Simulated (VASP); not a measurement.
# The cost of calculations on MgBe

The system is a crystal of composition MgBe. A relaxation of cell and atoms at the r²SCAN level (2 atoms, 13×13×6 k mesh) finished in 3.9 min in VASP, with 1 MPI rank on an Intel Xeon Platinum 8559C (Emerald Rapids). Every run below took under five minutes.

Starting cell: 2 atoms, space group P6mm, edges of 2.400, 2.400 and 4.901 Å, angles of 90°, 90° and 120°, 12.22 Å³ per atom. Relaxations of cell and atoms, computed with VASP 6.6.1. Settings: plane waves to 600 eV with PAW (Be, Mg); a 13×13×6 k mesh; no spin polarisation.
- PBE: 61 s with 1 MPI rank on an Intel Xeon Platinum 8259CL (Cascade Lake); relaxed volume 17.45 Å³/atom, no gap
- r²SCAN: 3.9 min with 1 MPI rank on an Intel Xeon Platinum 8559C (Emerald Rapids); relaxed volume 17.18 Å³/atom, no gap

No ratio is drawn from the two times, since the runs differ in hardware and settings. The cell relaxes to 17.18 Å³ per atom with r²SCAN, against 17.45 with PBE.

The r²SCAN run was launched with `mpirun -np 1 vasp_std > vasp.out`.

Each time is the wall time of a single run on a shared host, where other jobs can slow it. The results hold for the settings shown, and need not be converged.
